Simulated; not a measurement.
# Zn16NO15: results and run times by method

The system is a supercell of composition Zn16NO15 with a charge of +1 per cell. A run at the HSE06 level (32 atoms, 1×1×1 shifted k mesh) finished in 2.6 min, on 8 threads of an Arm Neoverse N1, building on an earlier run. Every run below took under five minutes.

Cell: 32 atoms, edges of 6.560, 6.560 and 10.588 Å, angles of 90°, 90° and 120°, 12.33 Å³ per atom. Single points with forces, run with an electronic-structure code. Settings: a 1×1×1 shifted k mesh; no spin polarisation. Hardware for each run: 8 threads of an Arm Neoverse N1.

| Method | Basis | Gap (eV) | Largest force (eV/Å) | Wall time | Notes |
| --- | --- | --- | --- | --- | --- |
| PBE | PAW (an earlier set), 550 eV | 0.02 | 0.013 | 9.3 s |  |
| r²SCAN | PAW (an earlier set), 500 eV | 0.02 | 0.127 | 13 s |  |
| HSE06 | PAW (an earlier set), 420 eV | 0.75 | 0.924 | 2.6 min | started from an earlier run; also populations and analysis of states |

No ratio to PBE is drawn for r²SCAN or HSE06, since the runs differ in settings. At one k point in this cell, the results of HSE06 may be off.

The HSE06 run was launched with `dft run input.yaml --threads 8 --pin off --max-ram 19783MiB --backend cpu --events-out ev --progress --plain --runs-dir out`.

Times are wall-clock times, each measured once on a shared host, where other jobs can slow it. The times of the program are those of a development build of December 2026. Gaps lie between the cell's highest filled and lowest empty level on the k mesh. The 1×1×1 mesh is coarse, and a denser one would cost more. The results hold for the settings shown, and need not be converged.
